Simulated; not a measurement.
# What PBE and CCSD(T) cost for GaH5SO2

GaH5SO2 has 9 atoms, and is taken here as neutral and with spin multiplicity 1. A run at the CCSD(T)/def2-TZVPP level (222 basis functions) took 81 s, on 4 threads of a virtual AMD Turin. Every run below took under five minutes.

Neighbour distances include: Ga–S 2.68 Å, Ga–O 1.81 Å, Ga–H 1.55 Å, S–H 1.34 to 1.35 Å. The geometry need not be a minimum. Single points, computed with an electronic-structure code. Hardware for each run: 4 threads of a virtual AMD Turin.

| Method | Basis | Energy (hartree) | Correlation energy (hartree) | HOMO–LUMO gap (eV) | Wall time | Notes |
| --- | --- | --- | --- | --- | --- | --- |
| LDA | def2-TZVPP (222 functions) | −2471.14364 | – | – | 1.1 s |  |
| PBE-D4 | def2-TZVPP (222 functions) | −2476.02763 | – | – | 1.6 s |  |
| B97M-V | def2-TZVPP (222 functions) | −2476.13196 | – | – | 5.5 s |  |
| r²SCAN-D4 | def2-TZVPP (222 functions) | −2476.54155 | – | – | 2.7 s |  |
| HF | STO-3G (42 functions) | −2444.64828 | – | – | 0.46 s |  |
| B3LYP-D4 | def2-TZVPP (222 functions) | −2476.73376 | – | – | 2.4 s |  |
| PBE0-D4 | def2-TZVPP (222 functions) | −2476.09850 | – | 7.73 | 2.8 s |  |
| ωB97M-V | def2-TZVPP (222 functions) | −2476.46960 | – | – | 5.5 s |  |
| PBE-QIDH | def2-TZVPP (222 functions) | −2475.65662 | – | – | 4.0 s | 16 frozen orbitals |
| MP2 | def2-QZVPP (423 functions) | −2474.84603 | −1.22339 | – | 17 s | 16 frozen orbitals |
| RPA@PBE | def2-TZVPP (222 functions) | −2474.93793 | −1.44765 | – | 3.6 s | 16 frozen orbitals |
| CCSD(T) | def2-TZVPP (222 functions) | −2474.54113 | −0.97813 | – | 81 s | 16 frozen orbitals |

On like hardware and at like settings, PBE-QIDH/def2-TZVPP took about 2.5 times as long as PBE-D4/def2-TZVPP, RPA@PBE/def2-TZVPP about 2.3 times and CCSD(T)/def2-TZVPP about 51 times. No ratio to PBE-D4/def2-TZVPP is drawn for MP2/def2-QZVPP, since the runs differ in settings.

The CCSD(T)/def2-TZVPP run was launched with `dft run in.yaml --threads 4 --pin off --events-out ev --progress --plain --max-ram 9574MiB`.

Each time is the wall time of a single run on a host shared with other jobs, which makes it rough. The times of the program are those of a development build of December 2026. Unless noted, its times include a search for a lower state from other starts. Results belong to these settings; their convergence is not shown here.
